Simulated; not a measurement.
# CH5Ge2N at 2 levels of theory: results, times and hardware

CH5Ge2N (SMILES [CH3][Ge]1=[GeH][NH]1) has 9 atoms, and is taken here as neutral and with spin multiplicity 1. A run at the r²SCAN-D4/def2-SVP level (117 basis functions) needed 3.9 s, on 2 threads of an Intel Xeon at 2.5 GHz (Skylake/Cascade Lake). Every run below took under ten seconds.

Neighbour distances include: Ge–Ge 2.92 Å, Ge–N 1.75 to 1.95 Å, Ge–C 2.04 Å, Ge–H 1.80 Å. Single points, computed with an electronic-structure code. Hardware for each run: 2 threads of an Intel Xeon at 2.5 GHz (Skylake/Cascade Lake).
- r²SCAN-D4 (def2-SVP, 117 functions; no search from other starts): 3.9 s; energy −4249.19968 hartree, HOMO–LUMO gap 2.63 eV
- HF (STO-3G, 51 functions): 0.98 s; energy −4197.51264 hartree

No ratio is drawn from the two times, since the runs differ in settings.

The r²SCAN-D4/def2-SVP run was launched with `dft run input.yaml --threads 2 --pin off --max-ram 4350MiB --events-out events.jsonl --progress --plain --runs-dir runs`.

Each time is the wall time of a single run on a shared host, where other jobs can slow it. The program was a development build of December 2026, and later builds may differ in speed. Unless noted, its times include a search for a lower state from other starts. Results belong to these settings; their convergence is not shown here.
